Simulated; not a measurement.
# What BLYP and ωB97X-V cost for C2H8B2O

C2H8B2O has 13 atoms, and is taken here with a charge of −1 and with spin multiplicity 2. A run at the ωB97X-V/ANO-RCC-VTZP level (262 basis functions) needed 51 s, on 4 threads of an Arm Neoverse V1. Every run below took under a minute.

Neighbour distances include: B–O 1.36 Å, B–C 1.54 to 1.60 Å, O–H 0.96 Å, C–H 1.09 to 1.10 Å. Single point with forces, computed with an electronic-structure code. Settings: ANO-RCC-VTZP (262 functions); unrestricted. ωB97X-V took 51 s on 4 threads of an Arm Neoverse V1. Result: energy −206.10739 hartree.

Another geometry was used too. Neighbour distances: B–O 0.90 Å, B–C 1.37 to 1.53 Å, C–H 0.93 to 1.13 Å, B–H 1.24 to 1.37 Å. No bond of normal length joins C2H7B2O and H, which come within 1.39 Å. The geometry need not be a minimum. Single point, computed with an electronic-structure code. Settings: x2c-TZVPPall (267 functions); unrestricted. BLYP took 25 s on 4 threads of an Arm Neoverse V1. Result: energy −205.45484 hartree.

The ωB97X-V/ANO-RCC-VTZP run was launched with `dft run in.yaml --threads 4 --pin off --events-out ev --progress --plain --max-ram 10444MiB`.

Each time is the wall time of a single run on a host shared with other jobs, which makes it rough. The times of the program are those of a development build of December 2026. Unless noted, its times include a search for a lower state from other starts. The results hold for the settings shown, and need not be converged.
